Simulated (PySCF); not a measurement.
# How long does ωB97X take for C3H12LuNO3?

C3H12LuNO3 has 20 atoms, and is taken here as neutral and with spin multiplicity 1. A run at the ωB97X level (239 basis functions) finished in 56 s in PySCF, on 4 threads of an Intel Xeon at 2.7 GHz, building on an earlier run. Every run below took under five minutes.

Neighbour distances include: Lu–O 2.00 Å, Lu–N 2.41 Å, C–O 1.37 Å, N–H 1.02 Å. Single points with forces, computed with PySCF 2.14.0. Settings: Lu def2-SVP with ECP28, O def2-SVP, C def2-SVP, H def2-SVP, N def2-SVP (239 functions); density fitting; started from an earlier run. Each one ran with 4 threads of an Intel Xeon at 2.7 GHz.
- TPSS: 71 s; energy −1638.14122 hartree, HOMO–LUMO gap 3.96 eV, dipole 4.96 D
- ωB97X: 56 s; energy −1638.06527 hartree, HOMO–LUMO gap 10.27 eV, dipole 5.06 D

No ratio is drawn from the two times, because of a start from an earlier run.

The ωB97X run was launched with `OMP_NUM_THREADS=4 python run.py`.

Each time is the wall time of a single run on a shared host, where other jobs can slow it. Results belong to these settings; their convergence is not shown here.
